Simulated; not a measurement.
# How long does r²SCAN take for C4H4BN3?

C4H4BN3 (SMILES Bc1ccnn1C#N) has 12 atoms, and is taken here as neutral and with spin multiplicity 1. A run at the r²SCAN-D4/def2-SVP level (132 basis functions) needed 2.2 s, on 2 threads of an Intel Xeon Platinum 8375C (Ice Lake). Every run below took under ten seconds.

Neighbour distances include: N–N 1.34 Å, C–N 1.14 to 1.39 Å, C–C 1.39 to 1.40 Å, B–C 1.53 Å. Single points, computed with an electronic-structure code. Each one ran with 2 threads of an Intel Xeon Platinum 8375C (Ice Lake).

| Method | Basis | Energy (hartree) | HOMO–LUMO gap (eV) | Wall time | Notes |
| --- | --- | --- | --- | --- | --- |
| r²SCAN-D4 | def2-SVP (132 functions) | −343.40642 | 3.99 | 2.2 s | no search from other starts |
| HF | STO-3G (44 functions) | −337.46132 | – | 0.30 s |  |

No ratio is drawn from the two times, since the runs differ in settings.

The r²SCAN-D4/def2-SVP run was launched with `dft run input.yaml --threads 2 --pin off --max-ram 5220MiB --events-out events.jsonl --progress --plain --runs-dir runs`.

Each time is the wall time of a single run on a shared host, where other jobs can slow it. The program was a development build of December 2026, and later builds may differ in speed. Unless noted, its times include a search for a lower state from other starts. The results hold for the settings shown, and need not be converged.
